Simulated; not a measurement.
# How long does r²SCAN take for LiBTe2?

The system is a crystal of composition LiBTe2. A run at the r²SCAN level (4 atoms, 6×6×6 k mesh) took 30 s, on 4 threads of an Arm Neoverse N1. Every run below took under a minute.

Cell: 4 atoms, space group R3m, edges of 7.482 Å, angles of 30.4°, 23.74 Å³ per atom. Single points with bands on a path and Wannier functions, computed with an electronic-structure code. Settings: a 6×6×6 k mesh; no spin polarisation. Each run used 4 threads of an Arm Neoverse N1.

| Method | Basis | Gap (eV) | Wall time | Notes |
| --- | --- | --- | --- | --- |
| PBE | PAW, 420 eV | none | 17 s | also fields on a grid |
| r²SCAN | PAW, 500 eV | none | 30 s |  |

No cost ratio is given, since the runs differ in settings.

The r²SCAN run was launched with `dft run input.yaml --threads 4 --pin off --max-ram 3686MiB --backend cpu --events-out ev --progress --plain --runs-dir out`.

Each time is the wall time of a single run on a shared host, where other jobs can slow it. The program was a development build of December 2026, and later builds may differ in speed. Results belong to these settings; their convergence is not shown here.
